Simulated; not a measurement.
# How long does r²SCAN take for KHg7?

The system is a crystal of composition KHg7. A run at the r²SCAN level (8 atoms, 8×8×8 k mesh) needed 3.0 min, on 1 thread of an Intel Xeon Platinum 8488C (Sapphire Rapids). Every run below took under five minutes.

Cell: 8 atoms, space group Fm-3m, edges of 7.051 Å, angles of 60°, 30.99 Å³ per atom. Single points with forces and stress, computed with an electronic-structure code. Settings: no spin polarisation. Each one ran with 1 thread of an Intel Xeon Platinum 8488C (Sapphire Rapids).

| Method | Basis | k mesh | Gap (eV) | Pressure (GPa) | Wall time | Notes |
| --- | --- | --- | --- | --- | --- | --- |
| LDA | PAW, 420 eV | 8×8×8 | none | −4.1 | 1.8 min | also bands on a path, DOS, Bader charges, populations and fields on a grid |
| PBE | PAW, 420 eV | 4×4×4 | none | 0.1 | 5.4 s |  |
| r²SCAN | PAW, 500 eV | 8×8×8 | none | −1.1 | 3.0 min | also bands on a path, DOS, Bader charges, populations and fields on a grid |

No ratio to PBE is drawn for r²SCAN, since the runs differ in settings.

The r²SCAN run was launched with `dft run input.yaml --threads 1 --pin off --max-ram 2560MiB --backend cpu --events-out ev --progress --plain --runs-dir out`.

Times are wall-clock times, each measured once on a shared host, where other jobs can slow it. The times of the program are those of a development build of December 2026. The results hold for the settings shown, and need not be converged.
